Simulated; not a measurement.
# C4H8OSSe at 3 levels of theory: results, times and hardware

C4H8OSSe (SMILES C[Se]CC(=O)CS) has 15 atoms, and is taken here as neutral and with spin multiplicity 1. A run at the CCSD(T)/def2-SVP level (160 basis functions) took 62 s, on 4 threads of an Arm Neoverse V1.

Neighbour distances include: C–Se 1.96 to 1.98 Å, C–S 1.83 Å, C–O 1.21 Å, C–C 1.51 to 1.53 Å. Single points, run with an electronic-structure code. Each one ran with 4 threads of an Arm Neoverse V1.
- MP2 (def2-TZVPP, 357 functions; 19 frozen orbitals): 13 s; energy −3029.81317 hartree, correlation energy −1.35989 hartree
- CCSD(T) (def2-SVP, 160 functions; 19 frozen orbitals): 62 s; energy −3028.95616 hartree, correlation energy −1.20567 hartree

No ratio is drawn from the two times, since the runs differ in settings.

Another geometry was used too. Neighbour distances include: C–Se 1.96 to 1.99 Å, C–S 1.83 Å, C–O 1.21 Å, C–C 1.50 to 1.51 Å. Single point, run with an electronic-structure code. Settings: def2-SVP (160 functions); no search from other starts. r²SCAN-D4 took 2.5 s on 4 threads of an Arm Neoverse V1. Result: energy −3031.44082 hartree.

The CCSD(T)/def2-SVP run was launched with `dft run input.yaml --threads 4 --pin off --max-ram 7830MiB --events-out events.jsonl --progress --plain --runs-dir runs`.

Each time is the wall time of a single run on a shared host, where other jobs can slow it. The program was a development build of December 2026, and later builds may differ in speed. Unless noted, its times include a search for a lower state from other starts. The results hold for the settings shown, and need not be converged.
